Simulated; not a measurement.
# What PBE and CCSD(T) cost for CH5BSi2

CH5BSi2 has 9 atoms, and is taken here as neutral and with spin multiplicity 1. A run at the CCSD(T)/def2-TZVPP level (216 basis functions) took 74 s, on 2 threads of an Arm Neoverse V1. Every run below took under five minutes.

Neighbour distances include: Si–C 1.79 to 1.89 Å, B–Si 1.85 Å, B–C 1.53 Å, Si–H 1.48 to 1.50 Å. Single points, run with an electronic-structure code. Settings: def2-TZVPP (216 functions). Hardware for each run: 2 threads of an Arm Neoverse V1.

| Method | Energy (hartree) | Correlation energy (hartree) | HOMO–LUMO gap (eV) | Wall time | Notes |
| --- | --- | --- | --- | --- | --- |
| PBE-D4 | −644.43803 | – | – | 3.0 s |  |
| r²SCAN-D4 | −644.72719 | – | – | 6.5 s |  |
| B3LYP-D4 | −644.87819 | – | – | 3.9 s |  |
| PBE0-D4 | −644.49271 | – | 3.06 | 4.2 s |  |
| ωB97M-V | −644.72606 | – | – | 14 s |  |
| CCSD(T) | −643.75589 | −0.60011 | – | 74 s | 12 frozen orbitals |

On like hardware and at like settings, r²SCAN-D4 took about 2.2 times as long as PBE-D4, ωB97M-V about 4.7 times and CCSD(T) about 24 times.

The CCSD(T) run was launched with `dft run in.yaml --threads 2 --pin off --events-out ev --progress --plain --max-ram 4352MiB`.

Each time is the wall time of a single run on a host shared with other jobs, which makes it rough. The program was a development build of December 2026, and later builds may differ in speed. Unless noted, its times include a search for a lower state from other starts. The results hold for the settings shown, and need not be converged.
